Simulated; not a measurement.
# How long does PBE0 take for WBr5?

WBr5 has 6 atoms, and is taken here with a charge of −1 and with spin multiplicity 1. A run at the PBE0-D4/def2-TZVPD level (328 basis functions) needed 53 s, on 4 threads of an Arm Neoverse V2. Every run below took under a minute.

Neighbour distances: W–Br 2.41 to 2.50 Å. Single points, computed with an electronic-structure code. Settings: def2-TZVPD (328 functions); no search from other starts; core potential. Hardware for each run: 4 threads of an Arm Neoverse V2.

| Method | Energy (hartree) | HOMO–LUMO gap (eV) | Wall time | Notes |
| --- | --- | --- | --- | --- |
| BLYP-D4 | −12938.32748 | – | 28 s | started from an earlier run |
| PBE-D4 | −12936.31960 | – | 27 s | started from an earlier run |
| PBE0-D4 | −12936.70856 | 1.59 | 53 s |  |

No ratio to PBE-D4 is drawn for PBE0-D4, since the runs differ in settings. The highest filled level lies above zero in at least one run, where the extra charge is then held only by the finite basis.

The PBE0-D4 run was launched with `dft run in.yaml --threads 4 --pin off --events-out ev --progress --plain --max-ram 4787MiB`.

Times are wall-clock times, each measured once on a shared host, where other jobs can slow it. The times of the program are those of a development build of December 2026. The results hold for the settings shown, and need not be converged.
